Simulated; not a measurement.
ZrCrF6: results and run times by method

The system is a crystal of composition ZrCrF6. A relaxation of cell and atoms at the r²SCAN level (8 atoms, 4×4×4 k mesh) needed 57 s, on 1 thread of a virtual AMD Turin (Zen 5). Every run below took under five minutes.

Starting cell: 8 atoms, space group Fm-3m, edges of 5.881 Å, angles of 60°, 17.98 Å³ per atom. Relaxations of cell and atoms, computed with an electronic-structure code. Further output: populations. Settings: spin-polarised.

Method  Basis        k mesh  Relaxed volume (Å³/atom)  Gap (eV)  Net moment (μB)  Wall time  Hardware
PBE     PAW, 420 eV  8×8×8   17.55                     none      4.00             2.9 min    1 thread, Arm Neoverse V1
r²SCAN  PAW, 500 eV  4×4×4   17.10                     none      4.00             57 s       1 thread, virtual AMD Turin (Zen 5)

No ratio is drawn from the two times, since the runs differ in hardware and settings.

The r²SCAN run was launched with:
    dft run input.yaml --threads 1 --pin off --max-ram 3072MiB --backend cpu --events-out ev --progress --plain --runs-dir out

Times are wall-clock times, each measured once on a shared host, where other jobs can slow it. The program was a development build of December 2026, and later builds may differ in speed. With spin, its times can include a search for a lower state. Some runs may not have reached the lowest state. Results belong to these settings; their convergence is not shown here.
